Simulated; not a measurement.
# C2H5ClGeO: results and run times by method

C2H5ClGeO (SMILES O=C[CH2][GeH2][Cl]) has 10 atoms, and is taken here as neutral and with spin multiplicity 1. A run at the CCSD(T)/def2-SVP level (117 basis functions) finished in 20 s, on 2 threads of an Intel Xeon. Every run below took under a minute.

Neighbour distances include: Ge–Cl 2.18 Å, Ge–C 1.98 Å, C–O 1.21 Å, C–C 1.50 Å. Single points, run with an electronic-structure code. Each one ran with 2 threads of an Intel Xeon.
- PBE0 (def2-TZVPD, 259 functions; also forces): 14 s; energy −2691.16446 hartree, HOMO–LUMO gap 6.40 eV, dipole 4.30 D
- MP2 (def2-TZVPP, 253 functions; 17 frozen orbitals): 11 s; energy −2689.48940 hartree, correlation energy −1.00395 hartree
- CCSD(T) (def2-SVP, 117 functions; 17 frozen orbitals): 20 s; energy −2688.75886 hartree, correlation energy −0.87701 hartree

No ratio to PBE0/def2-TZVPD is drawn for MP2/def2-TZVPP or CCSD(T)/def2-SVP, since the runs differ in settings.

Another geometry was used too. Neighbour distances include: Ge–Cl 2.08 Å, Ge–C 2.01 Å, C–O 1.20 Å, C–C 1.48 Å. Single point, run with an electronic-structure code. Settings: def2-SVP (117 functions); no search from other starts. r²SCAN-D4 took 2.2 s on 2 threads of an Intel Xeon. Result: energy −2691.03309 hartree.

The CCSD(T)/def2-SVP run was launched with `dft run input.yaml --threads 2 --pin off --max-ram 4350MiB --events-out events.jsonl --progress --plain --runs-dir runs`.

Each time is the wall time of a single run on a shared host, where other jobs can slow it. The program was a development build of December 2026, and later builds may differ in speed. Unless noted, its times include a search for a lower state from other starts. The results hold for the settings shown, and need not be converged.
